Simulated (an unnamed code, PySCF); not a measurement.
# Timings for C2H10FNSi2: r²SCAN and more

C2H10FNSi2 (SMILES CN(C)[SiH](F)[SiH3]) has 16 atoms, and is taken here as neutral and with spin multiplicity 1. An NMR calculation at the PBE0/pcSseg-1 level (166 basis functions) finished in PySCF, on 1 thread of an Arm Neoverse N1.

Neighbour distances include: Si–Si 2.29 Å, Si–F 1.62 Å, Si–N 1.72 Å, C–N 1.44 Å. Single points, computed with the unnamed code. Each one ran with 4 threads of an Arm Neoverse V2.
- r²SCAN-D4 (def2-SVP, 142 functions; no search from other starts): 1.6 s; energy −815.32604 hartree
- HF (STO-3G, 48 functions): 0.14 s; energy −803.66485 hartree

No ratio is drawn from the two times, since the runs differ in settings.

Neighbour distances include: Si–Si 2.29 Å, Si–F 1.62 Å, Si–N 1.72 Å, C–N 1.44 Å. NMR calculation with field gradients, run with PySCF 2.14.0 (with in-house routines). Settings: pcSseg-1 (166 functions); density fitting; PBE0. Result: mean C shielding 148.4 ppm, mean H shielding 28.57 ppm, HOMO–LUMO gap 6.29 eV.

The r²SCAN-D4/def2-SVP run was launched with `dft run input.yaml --threads 4 --pin off --max-ram 7830MiB --events-out events.jsonl --progress --plain --runs-dir runs`.

Each time is the wall time of a single run on a shared host, where other jobs can slow it. The times of the unnamed code are those of a development build of December 2026. Unless noted, its times include a search for a lower state from other starts. The results hold for the settings shown, and need not be converged.
